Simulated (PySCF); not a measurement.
# C4H6N2 at 2 levels of theory: results, times and hardware

C4H6N2 (SMILES CN=CCC#N) has 12 atoms, and is taken here as neutral and with spin multiplicity 1. An NMR calculation at the PBE0/pcSseg-1 level (132 basis functions) took 16 s in PySCF, on 1 thread of an Arm Neoverse N1. Every run below took under a minute.

Neighbour distances: C–N 1.14 to 1.43 Å, C–C 1.44 to 1.50 Å, C–H 1.09 to 1.10 Å. NMR calculations with field gradients, computed with PySCF 2.14.0 (with in-house routines). Settings: density fitting. Each run used 1 thread of an Arm Neoverse N1.

| Method | Basis | Mean C shielding (ppm) | Mean H shielding (ppm) | HOMO–LUMO gap (eV) | Wall time | Notes |
| --- | --- | --- | --- | --- | --- | --- |
| BLYP | 6-311G** (144 functions) | 95.8 | 27.98 | 4.56 | 29 s | also a triplet excitation |
| PBE0 | pcSseg-1 (132 functions) | 98.1 | 27.51 | 7.13 | 16 s |  |

No cost ratio is given, since the runs differ in settings.

Each time is the wall time of a single run on a shared host, where other jobs can slow it. Results belong to these settings; their convergence is not shown here.
